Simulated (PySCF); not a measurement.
# How long does PBE0 take for C10H10?

C10H10 (SMILES CC#CC1CC12C=CC=C2) has 20 atoms, and is taken here as neutral and with spin multiplicity 1. An NMR calculation at the PBE0/pcSseg-1 level (220 basis functions) needed 70 s in PySCF, on 1 thread of an Arm Neoverse N1. Every run below took under five minutes.

Neighbour distances: C–C 1.21 to 1.55 Å, C–H 1.09 to 1.10 Å. NMR calculations, run with PySCF 2.14.0 (with in-house routines). Settings: pcSseg-1 (220 functions); density fitting. Each run used 1 thread of an Arm Neoverse N1.

| Method | Mean C shielding (ppm) | Mean H shielding (ppm) | HOMO–LUMO gap (eV) | Wall time | Notes |
| --- | --- | --- | --- | --- | --- |
| PBE0 | 101.4 | 27.39 | 5.47 | 70 s | continuum solvent, chloroform |
| ωB97X-D | 101.7 | 27.72 | 9.00 | 87 s |  |

No cost ratio is given, since the runs differ in settings.

Each time is the wall time of a single run on a shared host, where other jobs can slow it. Results belong to these settings; their convergence is not shown here.
